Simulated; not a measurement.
# What PBE and PBE0 cost for C3H7NO2

C3H7NO2 (SMILES CNC.O=C=O) has 13 atoms, and is taken here as neutral and with spin multiplicity 1. A geometry optimisation at the PBE0-D4/def2-TZVPP level (284 basis functions) needed 57 s, on 4 threads of an Intel Xeon Platinum 8259CL (Cascade Lake). Every run below took under a minute.

Neighbour distances at the start: C–O 1.18 Å, C–N 1.45 Å, N–H 1.03 Å, C–H 1.11 to 1.12 Å. No bond of normal length joins C2H7N and CO2, which come within 2.63 Å. Geometry optimisations, run with an electronic-structure code. Each one ran with 4 threads of an Intel Xeon Platinum 8259CL (Cascade Lake).

| Method | Basis | Energy (hartree) | Dipole (D) | Wall time |
| --- | --- | --- | --- | --- |
| PBE-D4 | def2-SVP (119 functions) | −323.14593 | 1.85 | 37 s |
| HF | 6-31G* (104 functions) | −321.87825 | 1.63 | 15 s |
| PBE0-D4 | def2-TZVPP (284 functions) | −323.52760 | 1.59 | 57 s |

No ratio to PBE-D4/def2-SVP is drawn for PBE0-D4/def2-TZVPP, since the runs differ in settings.

The PBE0-D4/def2-TZVPP run was launched with `dft run input.yaml --threads 4 --pin off --max-ram 10240MiB --backend cpu --events-out ev --progress --plain --runs-dir out`.

Each time is the wall time of a single run on a host shared with other jobs, which makes it rough. The times of the program are those of a development build of December 2026. Unless noted, its times include a search for a lower state from other starts. Results belong to these settings; their convergence is not shown here.
